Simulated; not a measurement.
# How long does HSE06 take for Hf31AlHO64?

The system is a supercell of composition Hf31AlHO64. A run at the HSE06 level (97 atoms, 1×1×1 shifted k mesh) needed 79 s, on one NVIDIA GB300 GPU and 8 threads of an Arm Neoverse V2. Every run below took under five minutes.

Cell: 97 atoms, edges of 10.192, 10.353 and 10.541 Å, angles of 90°, 99.6° and 90°, 11.31 Å³ per atom. Single point with forces, populations and analysis of states, computed with an electronic-structure code. Settings: plane waves to 420 eV with PAW; a 1×1×1 shifted k mesh; no spin polarisation; symmetry off. HSE06 took 79 s on one NVIDIA GB300 GPU and 8 threads of an Arm Neoverse V2. Result: gap 5.96 eV, largest force 0.887 eV/Å.

The forces show that the atoms are well away from equilibrium.

Starting cell: 97 atoms, edges of 10.192, 10.353 and 10.541 Å, angles of 90°, 99.6° and 90°, 11.31 Å³ per atom. Its atoms' positions may differ from those above. Relaxation of the atoms, computed with an electronic-structure code. Further output: populations. Settings: plane waves to 420 eV with PAW; a 1×1×1 shifted k mesh; no spin polarisation; symmetry off. PBEsol took 40 s on one NVIDIA GB300 GPU and 8 threads of an Arm Neoverse V2. Result: gap 4.24 eV.

The HSE06 run was launched with `dft run in.yaml --threads 8 --pin off --max-ram 118750MiB --runs-dir r --events-out ev --progress --plain --backend cuda --devices 0,`.

Each time is the wall time of a single run on a host shared with other jobs, which makes it rough. Other jobs may have used the GPU too. The program was a development build of December 2026, and later builds may differ in speed. Gaps lie between the cell's highest filled and lowest empty level on the k mesh. Results belong to these settings; their convergence is not shown here.
